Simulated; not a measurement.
How long does HSE06 take for B12P11O?

The system is a supercell of composition B12P11O. A run at the HSE06 level (24 atoms, 1×1×1 shifted k mesh) needed 16 s, on one NVIDIA H100 GPU and 4 threads of an AMD EPYC 7R13 (Zen 3). Every run below took under a minute.

Cell: 24 atoms, edges of 6.393, 6.393 and 9.589 Å, angles of 60°, 11.54 Å³ per atom. Single points with forces, populations and analysis of states, run with an electronic-structure code. Settings: a 1×1×1 shifted k mesh; spin-polarised; symmetry off.

Method  Basis        Gap (eV)  Largest force (eV/Å)  Net moment (μB)  Wall time  Hardware
r²SCAN  PAW, 500 eV  0.75      0.107                 1.00             19 s       4 threads, AMD EPYC 7R13 (Zen 3)
HSE06   PAW, 420 eV  1.27      0.148                 1.00             16 s       1 × NVIDIA H100 + 4 threads, AMD EPYC 7R13 (Zen 3)

No ratio is drawn from the two times, since the runs differ in hardware and settings. At one k point in this cell, the results of HSE06 may be off.

The HSE06 run was launched with:
    dft run in.yaml --threads 4 --pin off --max-ram 61750MiB --runs-dir r --events-out ev --progress --plain --backend cuda --devices 0, --max-vram 37GiB

Times are wall-clock times, each measured once on a host shared with other jobs, which makes it rough. Other jobs may have used the GPU too. The times of the program are those of a development build of December 2026. With spin, its times can include a search for a lower state. Gaps lie between the cell's highest filled and lowest empty level on the k mesh. The 1×1×1 mesh is coarse, and a denser one would cost more. The results hold for the settings shown, and need not be converged.
